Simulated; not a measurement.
# Timings for AlBSiH: HF and r²SCAN

AlBSiH (SMILES [Al][B]=[SiH+]) has 4 atoms, and is taken here with a charge of +1 and with spin multiplicity 1. A run at the r²SCAN-D4/def2-SVP level (55 basis functions) took 1.6 s, on 1 thread of an Intel Xeon 6975P-C (Granite Rapids).

Neighbour distances: B–Si 1.82 Å, Al–B 1.99 Å, Si–H 1.46 Å. Single points, computed with an electronic-structure code. Each one ran with 1 thread of an Intel Xeon 6975P-C (Granite Rapids).
- r²SCAN-D4 (def2-SVP, 55 functions; no search from other starts): 1.6 s; energy −556.62770 hartree
- HF (STO-3G, 24 functions): 0.24 s; energy −549.14443 hartree

No cost ratio is given, since the runs differ in settings.

The r²SCAN-D4/def2-SVP run was launched with `dft run input.yaml --threads 1 --pin off --max-ram 2610MiB --events-out events.jsonl --progress --plain --runs-dir runs`.

Times are wall-clock times, each measured once on a host shared with other jobs, which makes it rough. The program was a development build of December 2026, and later builds may differ in speed. Unless noted, its times include a search for a lower state from other starts. Results belong to these settings; their convergence is not shown here.
